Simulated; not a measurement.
# Timings for C4H5FSSi: HF and r²SCAN

C4H5FSSi (SMILES FC1=CC=C[SiH]1S) has 12 atoms, and is taken here as neutral and with spin multiplicity 1. A run at the r²SCAN-D4/def2-SVP level (131 basis functions) finished in 1.5 s, on 2 threads of an Intel Xeon 6975P-C (Granite Rapids). Every run below took under ten seconds.

Neighbour distances include: Si–S 2.15 Å, Si–C 1.88 to 1.90 Å, C–F 1.34 Å, C–C 1.34 to 1.45 Å. Single points, computed with an electronic-structure code. Each run used 2 threads of an Intel Xeon 6975P-C (Granite Rapids).
- r²SCAN-D4 (def2-SVP, 131 functions; no search from other starts): 1.5 s; energy −942.34905 hartree, HOMO–LUMO gap 3.23 eV
- HF (STO-3G, 48 functions): 0.22 s; energy −929.32124 hartree

No cost ratio is given, since the runs differ in settings.

The r²SCAN-D4/def2-SVP run was launched with `dft run input.yaml --threads 2 --pin off --max-ram 5220MiB --events-out events.jsonl --progress --plain --runs-dir runs`.

Each time is the wall time of a single run on a host shared with other jobs, which makes it rough. The program was a development build of December 2026, and later builds may differ in speed. Unless noted, its times include a search for a lower state from other starts. Results belong to these settings; their convergence is not shown here.
